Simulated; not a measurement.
# Si2H2OClF at 2 levels of theory: results, times and hardware

Si2H2OClF (SMILES O=[SiH][SiH](F)Cl) has 7 atoms, and is taken here as neutral and with spin multiplicity 1. A run at the r²SCAN-D4/def2-SVP level (92 basis functions) needed 1.3 s, on 1 thread of an Intel Xeon 6975P-C (Granite Rapids). Every run below took under ten seconds.

Neighbour distances include: Si–Cl 2.01 Å, Si–Si 2.30 Å, Si–F 1.62 Å, Si–O 1.51 Å. Single points, run with an electronic-structure code. Hardware for each run: 1 thread of an Intel Xeon 6975P-C (Granite Rapids).

| Method | Basis | Energy (hartree) | HOMO–LUMO gap (eV) | Wall time | Notes |
| --- | --- | --- | --- | --- | --- |
| r²SCAN-D4 | def2-SVP (92 functions) | −1214.91475 | 3.37 | 1.3 s | no search from other starts |
| HF | STO-3G (39 functions) | −1198.83401 | – | 0.18 s |  |

No ratio is drawn from the two times, since the runs differ in settings.

The r²SCAN-D4/def2-SVP run was launched with `dft run input.yaml --threads 1 --pin off --max-ram 2610MiB --events-out events.jsonl --progress --plain --runs-dir runs`.

Times are wall-clock times, each measured once on a shared host, where other jobs can slow it. The times of the program are those of a development build of December 2026. Unless noted, its times include a search for a lower state from other starts. The results hold for the settings shown, and need not be converged.
